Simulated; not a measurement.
# The cost of calculations on Li4Si

Li4Si has 5 atoms, and is taken here with a charge of +1 and with spin multiplicity 2. A run at the CCSD(T)/def2-TZVPP level (118 basis functions) took 11 s, on 4 threads of an Arm Neoverse V1, building on an earlier run.

Neighbour distances: Li–Si 2.36 to 2.43 Å, Li–Li 3.13 to 3.14 Å. Single points, computed with an electronic-structure code. Settings: unrestricted. Hardware for each run: 4 threads of an Arm Neoverse V1.

| Method | Basis | Energy (hartree) | Correlation energy (hartree) | Wall time | Notes |
| --- | --- | --- | --- | --- | --- |
| PBE-D4 | def2-TZVP (93 functions) | −319.14903 | – | 1.4 s | no search from other starts; started from an earlier run |
| r²SCAN-D4 | def2-TZVP (93 functions) | −319.33972 | – | 3.2 s | no search from other starts; started from an earlier run |
| PBE0-D4 | def2-TZVP (93 functions) | −319.19049 | – | 4.2 s |  |
| CCSD(T) | def2-TZVPP (118 functions) | −318.87052 | −0.30847 | 11 s | 5 frozen orbitals; no search from other starts; started from an earlier run |

No ratio to PBE-D4/def2-TZVP is drawn for r²SCAN-D4/def2-TZVP, PBE0-D4/def2-TZVP or CCSD(T)/def2-TZVPP, because of different settings or a start from an earlier run. ⟨S²⟩ of the unrestricted determinant reaches 1.04, against 0.75 for a pure spin state. The T1 diagnostic reaches 0.049, so coupled cluster is less dependable here than usual.

The CCSD(T)/def2-TZVPP run was launched with `dft run in.yaml --threads 4 --pin off --events-out ev --progress --plain --max-ram 3916MiB`.

Times are wall-clock times, each measured once on a host shared with other jobs, which makes it rough. The program was a development build of December 2026, and later builds may differ in speed. Unless noted, its times include a search for a lower state from other starts. Results belong to these settings; their convergence is not shown here.
